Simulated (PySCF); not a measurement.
# C5H7ClO: results and run times by method

C5H7ClO (SMILES O=C(Cl)C1CCC1) has 14 atoms, and is taken here as neutral and with spin multiplicity 1. A TDDFT calculation at the PBE0/def2-SVPD level (206 basis functions) took 57 s in PySCF, on 1 thread of an Arm Neoverse N1. Every run below took under a minute.

Neighbour distances: C–Cl 1.78 Å, C–O 1.18 Å, C–C 1.48 to 1.55 Å, C–H 1.09 Å. TDDFT calculations with polarisability and fields on a grid, run with PySCF 2.14.0 (with in-house routines). Settings: density fitting. Hardware for each run: 1 thread of an Arm Neoverse N1.

| Method | Basis | Lowest singlet excitation (eV) | HOMO–LUMO gap (eV) | Wall time | Notes |
| --- | --- | --- | --- | --- | --- |
| PBE0 | def2-SVPD (206 functions) | 5.19 | 7.38 | 57 s | 6 singlets and 2 triplets |
| X3LYP | pcSseg-0 (81 functions) | 5.12 | 7.08 | 15 s | 1 singlet; Tamm–Dancoff |

No cost ratio is given, since the runs differ in settings.

Times are wall-clock times, each measured once on a shared host, where other jobs can slow it. Results belong to these settings; their convergence is not shown here.
